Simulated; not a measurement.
How long does CCSD(T) take for NaSiH2F?

NaSiH2F has 5 atoms, and is taken here as neutral and with spin multiplicity 1. A run at the CCSD(T)/def2-TZVPP level (133 basis functions) took 9.0 s, on 2 threads of an Arm Neoverse V2.

Neighbour distances: Na–Si 2.66 Å, Si–F 1.74 Å, Na–F 2.25 Å, Si–H 1.51 Å. Single points, run with an electronic-structure code. Hardware for each run: 2 threads of an Arm Neoverse V2.

Method   Basis                       Energy (hartree)  Correlation energy (hartree)  HOMO–LUMO gap (eV)  Dipole (D)  Wall time  Notes
PBE0     def2-TZVPD (136 functions)  −552.60183        –                             3.38                7.08        1.8 s      also forces
CCSD(T)  def2-TZVPP (133 functions)  −552.07417        −0.59347                      –                   –           9.0 s      7 frozen orbitals

No cost ratio is given, since the runs differ in settings.

The CCSD(T)/def2-TZVPP run was launched with:
    dft run input.yaml --threads 2 --pin off --max-ram 4350MiB --events-out events.jsonl --progress --plain --runs-dir runs

Times are wall-clock times, each measured once on a host shared with other jobs, which makes it rough. The times of the program are those of a development build of December 2026. Unless noted, its times include a search for a lower state from other starts. Results belong to these settings; their convergence is not shown here.
